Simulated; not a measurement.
# How long does r²SCAN take for CH7BSiSn?

CH7BSiSn has 11 atoms, and is taken here as neutral and with spin multiplicity 1. A run at the r²SCAN-D4/def2-SVP level (107 basis functions) finished in 1.8 s, on 2 threads of an Arm Neoverse V2. Every run below took under ten seconds.

Neighbour distances include: B–Sn 2.49 Å, Si–C 1.91 Å, B–Si 1.90 Å, Sn–H 1.84 Å. Single points, run with an electronic-structure code. Each one ran with 2 threads of an Arm Neoverse V2.
- r²SCAN-D4 (def2-SVP, 107 functions; no search from other starts; core potential): 1.8 s; energy −570.75710 hartree
- HF (STO-3G, 53 functions): 0.36 s; energy −6314.64813 hartree

No ratio is drawn from the two times, since the runs differ in settings.

The r²SCAN-D4/def2-SVP run was launched with `dft run input.yaml --threads 2 --pin off --max-ram 4350MiB --events-out events.jsonl --progress --plain --runs-dir runs`.

Times are wall-clock times, each measured once on a shared host, where other jobs can slow it. The program was a development build of December 2026, and later builds may differ in speed. Unless noted, its times include a search for a lower state from other starts. Results belong to these settings; their convergence is not shown here.
